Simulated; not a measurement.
# What r²SCAN and CCSD(T) cost for InAlSiH4

InAlSiH4 has 7 atoms, and is taken here as neutral and with spin multiplicity 3, which need not be its ground state. A run at the CCSD(T)/def2-TZVP level (148 basis functions) took 68 s, on 1 thread of an Intel Xeon 6975P-C (Granite Rapids).

Neighbour distances include: In–Si 2.94 Å, In–Al 2.92 Å, Al–Si 2.45 Å, Si–H 1.51 Å. Single points, run with an electronic-structure code. Settings: unrestricted. Hardware for each run: 1 thread of an Intel Xeon 6975P-C (Granite Rapids).

| Method | Basis | Energy (hartree) | Wall time | Notes |
| --- | --- | --- | --- | --- |
| r²SCAN-D4 | def2-SVP (82 functions) | −724.24258 | 2.9 s | no search from other starts; core potential |
| HF | STO-3G (49 functions) | −6209.67310 | 2.9 s |  |

No ratio is drawn from the two times, since the runs differ in settings.

Another geometry was used too. Neighbour distances include: In–Si 3.00 Å, In–Al 2.92 Å, Al–Si 2.54 Å, Si–H 1.51 Å. Single point, computed with an electronic-structure code. Settings: def2-TZVP (148 functions); unrestricted; core potential. CCSD(T) (14 frozen orbitals) took 68 s on 1 thread of an Intel Xeon 6975P-C (Granite Rapids). Result: energy −722.86380 hartree, correlation energy −0.50249 hartree.

The CCSD(T)/def2-TZVP run was launched with `dft run input.yaml --threads 1 --pin off --max-ram 2610MiB --events-out events.jsonl --progress --plain --runs-dir runs`.

Each time is the wall time of a single run on a shared host, where other jobs can slow it. The times of the program are those of a development build of December 2026. Unless noted, its times include a search for a lower state from other starts. The results hold for the settings shown, and need not be converged.
